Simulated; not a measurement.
# Timings for CHAlF2Si: PBE0, MP2 and more

CHAlF2Si (SMILES [F][Al]([F])[CH]=[Si]) has 6 atoms, and is taken here as neutral and with spin multiplicity 1. A run at the MP2/def2-TZVPP level (191 basis functions) took 6.6 s, on 1 thread of an Arm Neoverse V2. Every run below took under a minute.

Neighbour distances: Al–F 1.66 to 1.67 Å, Si–C 1.70 Å, Al–C 1.90 Å, C–H 1.09 Å. Single points, computed with an electronic-structure code. Hardware for each run: 1 thread of an Arm Neoverse V2.

| Method | Basis | Energy (hartree) | Correlation energy (hartree) | HOMO–LUMO gap (eV) | Dipole (D) | Wall time | Notes |
| --- | --- | --- | --- | --- | --- | --- | --- |
| PBE0 | def2-TZVPD (212 functions) | −770.06429 | – | 4.76 | 2.86 | 14 s | also forces |
| MP2 | def2-TZVPP (191 functions) | −769.23163 | −0.82567 | – | – | 6.6 s | 13 frozen orbitals |
| CCSD(T) | def2-SVP (83 functions) | −768.59510 | −0.67774 | – | – | 5.7 s | 13 frozen orbitals |

No ratio to PBE0/def2-TZVPD is drawn for MP2/def2-TZVPP or CCSD(T)/def2-SVP, since the runs differ in settings.

The MP2/def2-TZVPP run was launched with `dft run input.yaml --threads 1 --pin off --max-ram 2610MiB --events-out events.jsonl --progress --plain --runs-dir runs`.

Each time is the wall time of a single run on a host shared with other jobs, which makes it rough. The times of the program are those of a development build of December 2026. Unless noted, its times include a search for a lower state from other starts. Results belong to these settings; their convergence is not shown here.
